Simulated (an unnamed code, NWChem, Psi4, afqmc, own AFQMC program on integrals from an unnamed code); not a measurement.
# The cost of calculations on C2H5N

C2H5N (SMILES C=NC) has 8 atoms, and is taken here as neutral and with spin multiplicity 1. A run at the AFQMC/HF/def2-TZVP level (123 basis functions) finished in afqmc, building on an earlier run.

Neighbour distances: C–N 1.26 to 1.44 Å, C–H 1.09 to 1.10 Å. Single points, run with the unnamed code.

| Method | Basis | Energy (hartree) | Correlation energy (hartree) | HOMO–LUMO gap (eV) | Wall time | Hardware | Notes |
| --- | --- | --- | --- | --- | --- | --- | --- |
| PBE | aug-cc-pVDZ (114 functions) | −133.77742 | – | 4.39 | 6.0 s | 1 thread, Arm Neoverse V2 |  |
| SVWN5 | aug-cc-pVDZ (114 functions) | −132.74781 | – | 4.24 | 4.5 s | 1 thread, Arm Neoverse V2 |  |
| r²SCAN | aug-cc-pVDZ (114 functions) | −133.87009 | – | 4.95 | 9.9 s | 1 thread, Arm Neoverse V2 |  |
| HF | aug-cc-pVDZ (114 functions) | −133.08039 | – | 12.09 | 3.3 s | 1 thread, Arm Neoverse V2 |  |
| B3LYP | aug-cc-pVDZ (114 functions) | −133.95858 | – | 6.44 | 6.9 s | 1 thread, Arm Neoverse V2 |  |
| HSE06 | aug-cc-pVDZ (114 functions) | −133.78367 | – | 6.16 | 6.9 s | 1 thread, Arm Neoverse V2 |  |
| ωB97M-V | aug-cc-pVDZ (114 functions) | −133.88402 | – | 10.23 | 46 s | 1 thread, Arm Neoverse V2 |  |
| B2PLYP | aug-cc-pVDZ (114 functions) | −133.81077 | – | – | 9.9 s | 1 thread, Arm Neoverse V2 | 3 frozen orbitals |
| MP2 | aug-cc-pVDZ (114 functions) | −133.54203 | −0.46164 | – | 3.6 s | 1 thread, Arm Neoverse V2 | 3 frozen orbitals |
| RPA@PBE | aug-cc-pVDZ (114 functions) | −133.80918 | −0.75550 | – | 11 s | 1 thread, Arm Neoverse V2 | 3 frozen orbitals |
| CCSD(T) | aug-cc-pVDZ (114 functions) | −133.59451 | −0.51412 | – | 28 s | 1 thread, Arm Neoverse V2 | 3 frozen orbitals |
| CCSDTQ | ANO-RCC-MB (20 functions) | −133.13970 | −0.20920 | – | 48 s | 1 thread, Arm Neoverse V1 | 3 frozen orbitals; also forces |

On like hardware and at like settings, ωB97M-V/aug-cc-pVDZ took about 7.7 times as long as PBE/aug-cc-pVDZ, B2PLYP/aug-cc-pVDZ about 1.6 times and MP2/aug-cc-pVDZ about 0.60 times. A ratio under one can come from fewer iterations or a quieter host. No ratio to PBE/aug-cc-pVDZ is drawn for RPA@PBE/aug-cc-pVDZ, CCSD(T)/aug-cc-pVDZ or CCSDTQ/ANO-RCC-MB, since the runs differ in hardware or settings. MP2/aug-cc-pVDZ gives 90 % of the correlation energy of CCSD(T)/aug-cc-pVDZ.

Another geometry was used too. Neighbour distances: C–N 1.26 to 1.43 Å, C–H 1.10 to 1.11 Å. Single point, computed with afqmc (an in-house AFQMC program). Settings: def2-TZVP (123 functions); 18 correlated electrons; integrals made beforehand. AFQMC/HF (phaseless, with the HF trial state; statistical error 1.28 millihartree) result: energy −133.69533 hartree.

Neighbour distances: C–N 1.26 to 1.44 Å, C–H 1.09 to 1.10 Å. Single points, run with Psi4 1.11. Settings: aug-cc-pVDZ (114 functions).

| Method | Energy (hartree) | Correlation energy (hartree) | HOMO–LUMO gap (eV) | Dipole (D) | Notes |
| --- | --- | --- | --- | --- | --- |
| PBE | −133.77742 | – | 4.39 | 1.41 | also forces |
| r²SCAN | −133.87009 | – | 4.95 | 1.46 | also forces |
| HF | −133.08039 | – | 12.09 | 1.74 | also forces |
| HSE06 | −133.80232 | – | 6.16 | 1.51 |  |
| B2PLYP | −133.81076 | – | – | – | 3 frozen orbitals; density fitting for correlation |
| MP2 | −133.54203 | −0.46164 | – | – | 3 frozen orbitals |
| MP3 | −133.56999 | −0.48959 | – | – | 3 frozen orbitals |
| CCSD | −133.57646 | −0.49607 | – | – | 3 frozen orbitals |

MP2 gives 93 % of the correlation energy of CCSD.

The geometry is the same as just above. Single points, run with NWChem 7.3.0. Settings: aug-cc-pVDZ (114 functions).

| Method | Energy (hartree) | Correlation energy (hartree) | HOMO–LUMO gap (eV) | Dipole (D) | Notes |
| --- | --- | --- | --- | --- | --- |
| PBE | −133.77742 | – | 4.39 | 1.41 | also forces |
| M06-L | −133.93338 | – | 4.99 | 1.42 | also forces |
| HF | −133.08039 | – | 12.09 | 1.74 | also forces |
| PBE0 | −133.79124 | – | 6.94 | 1.52 | also forces |
| B2PLYP | −133.81077 | – | – | – | 3 frozen orbitals |
| MP2 | −133.54203 | −0.46164 | – | – | 3 frozen orbitals; also forces |
| CCSD(T) | −133.59451 | −0.51412 | – | – | 3 frozen orbitals |

MP2 gives 90 % of the correlation energy of CCSD(T).

The AFQMC/HF/def2-TZVP run was launched with `afqmc ham --method phaseless --trial hf --walkers 2000 --populations 20 --least-time 40 --time-step 0.005 --steps-per-block 20 --equilibration-blocks 112 --max-blocks 4000 --target-error 0.0013 --factor-cut 1e-05 --seed 4717 --taylor-order 6`.

Times are wall-clock times, each measured once on a host shared with other jobs, which makes it rough. The unnamed code was a development build of December 2026, and later builds may differ in speed. Unless noted, its times include a search for a lower state from other starts. Results belong to these settings; their convergence is not shown here.
